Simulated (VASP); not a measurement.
# What PBE and r²SCAN cost for PmF3

The system is a crystal of composition PmF3. A run at the r²SCAN level (4 atoms, 7×7×7 k mesh) took 3.3 min in VASP, with 1 MPI rank on an Intel Xeon 6975P-C (Granite Rapids).

Cell: 4 atoms, space group I4/mmm, edges of 4.180 Å, angles of 127.2°, 127.2° and 77.9°, 11.22 Å³ per atom. Single points with forces and stress, computed with VASP 6.6.1. Settings: a 7×7×7 k mesh.

| Method | Basis | Gap (eV) | Pressure (GPa) | Net moment (μB) | Wall time | Hardware | Notes |
| --- | --- | --- | --- | --- | --- | --- | --- |
| PBE+U | PAW (F, Pm), 600 eV | 3.11 | 5.9 | 4.00 | 3.2 min | 1 MPI rank, AMD EPYC 7R13 (Zen 3) | U = 4 eV on Pm; spin-polarised; also populations |
| PBEsol+U | PAW (F, Pm), 600 eV | none | −3.8 | – | 70 s | 1 MPI rank, Intel Xeon | U = 1 eV on Pm; no spin polarisation; also fields on a grid |
| r²SCAN | PAW (F, Pm), 520 eV | 2.32 | 0.2 | 4.00 | 3.3 min | 1 MPI rank, Intel Xeon 6975P-C (Granite Rapids) | spin-polarised; also populations |

No ratio to PBE+U is drawn for r²SCAN, since the runs differ in hardware and settings.

The r²SCAN run was launched with `mpirun -np 1 vasp_std > vasp.out`.

Each time is the wall time of a single run on a host shared with other jobs, which makes it rough. Gaps are read on the k mesh, which can miss the band edges. Some runs may not have reached the lowest state. Results belong to these settings; their convergence is not shown here.
